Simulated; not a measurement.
# The cost of calculations on C2H8OSi

C2H8OSi has 12 atoms, and is taken here as neutral and with spin multiplicity 1. A run at the CCSD(T)/def2-TZVPP level (247 basis functions) took 93 s, on 4 threads of an Intel Xeon Platinum 8175M (Skylake).

Neighbour distances include: Si–O 1.65 Å, Si–C 1.87 Å, C–C 1.53 Å, Si–H 1.49 Å. The geometry need not be a minimum. Single points, computed with an electronic-structure code. Hardware for each run: 4 threads of an Intel Xeon Platinum 8175M (Skylake).

| Method | Basis | Energy (hartree) | Correlation energy (hartree) | HOMO–LUMO gap (eV) | Wall time | Notes |
| --- | --- | --- | --- | --- | --- | --- |
| BLYP-D4 | def2-TZVPP (247 functions) | −445.81216 | – | – | 2.7 s |  |
| PBE-D4 | def2-TZVPP (247 functions) | −445.52030 | – | – | 2.9 s |  |
| B97M-V | def2-TZVPP (247 functions) | −445.77212 | – | – | 9.0 s |  |
| r²SCAN-D4 | def2-TZVPP (247 functions) | −445.75307 | – | – | 4.8 s |  |
| HF | STO-3G (32 functions) | −438.93716 | – | – | 0.25 s |  |
| B3LYP-D4 | def2-TZVPP (247 functions) | −445.91103 | – | – | 3.3 s |  |
| PBE0-D4 | def2-TZVPP (247 functions) | −445.56828 | – | 8.48 | 3.8 s |  |
| ωB97M-V | def2-TZVPP (247 functions) | −445.76714 | – | – | 9.5 s |  |
| B2PLYP | def2-TZVPP (247 functions) | −445.61888 | – | – | 7.0 s | 8 frozen orbitals |
| MP2 | def2-QZVPP (481 functions) | −445.11355 | −0.77691 | – | 30 s | 8 frozen orbitals |
| RPA@PBE | def2-TZVPP (247 functions) | −445.49744 | −1.22415 | – | 7.0 s | 8 frozen orbitals |
| CCSD(T) | def2-TZVPP (247 functions) | −445.11657 | −0.79691 | – | 93 s | 8 frozen orbitals |

With matching settings and hardware, B2PLYP/def2-TZVPP took about 2.5 times as long as PBE-D4/def2-TZVPP, RPA@PBE/def2-TZVPP about 2.5 times and CCSD(T)/def2-TZVPP about 32 times. No ratio to PBE-D4/def2-TZVPP is drawn for MP2/def2-QZVPP, since the runs differ in settings.

The CCSD(T)/def2-TZVPP run was launched with `dft run in.yaml --threads 4 --pin off --events-out ev --progress --plain --max-ram 9574MiB`.

Each time is the wall time of a single run on a shared host, where other jobs can slow it. The program was a development build of December 2026, and later builds may differ in speed. Unless noted, its times include a search for a lower state from other starts. The results hold for the settings shown, and need not be converged.
